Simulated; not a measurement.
# Timings for Sb2S3: PBE, HSE06 and more

The system is a crystal of composition Sb2S3. A run at the HSE06 level (5 atoms, 4×4×4 k mesh) needed 42 s, on 4 threads of an Arm Neoverse V1. Every run below took under a minute.

Cell: 5 atoms, space group R-3m, edges of 9.551 Å, angles of 23.5°, 24.34 Å³ per atom. Single points with forces and stress, computed with an electronic-structure code. Settings: no spin polarisation. Hardware for each run: 4 threads of an Arm Neoverse V1.
- PBE (plane waves to 420 eV with PAW; 8×8×8 mesh; also bands on a path): 5.5 s; gap 0.40 eV, pressure 2.1 GPa, largest force 0.107 eV/Å
- r²SCAN (plane waves to 500 eV with PAW; 6×6×6 mesh): 6.6 s; gap 0.56 eV, pressure 0.8 GPa, largest force 0.039 eV/Å
- HSE06 (plane waves to 420 eV with PAW; 4×4×4 mesh; also fields on a grid): 42 s; gap 0.77 eV, pressure −0.3 GPa, largest force 0.356 eV/Å

No ratio to PBE is drawn for r²SCAN or HSE06, since the runs differ in settings.

The HSE06 run was launched with `dft run input.yaml --threads 4 --pin off --max-ram 4608MiB --backend cpu --events-out ev --progress --plain --runs-dir out`.

Times are wall-clock times, each measured once on a shared host, where other jobs can slow it. The program was a development build of December 2026, and later builds may differ in speed. Gaps are read on the k mesh, which can miss the band edges. Results belong to these settings; their convergence is not shown here.
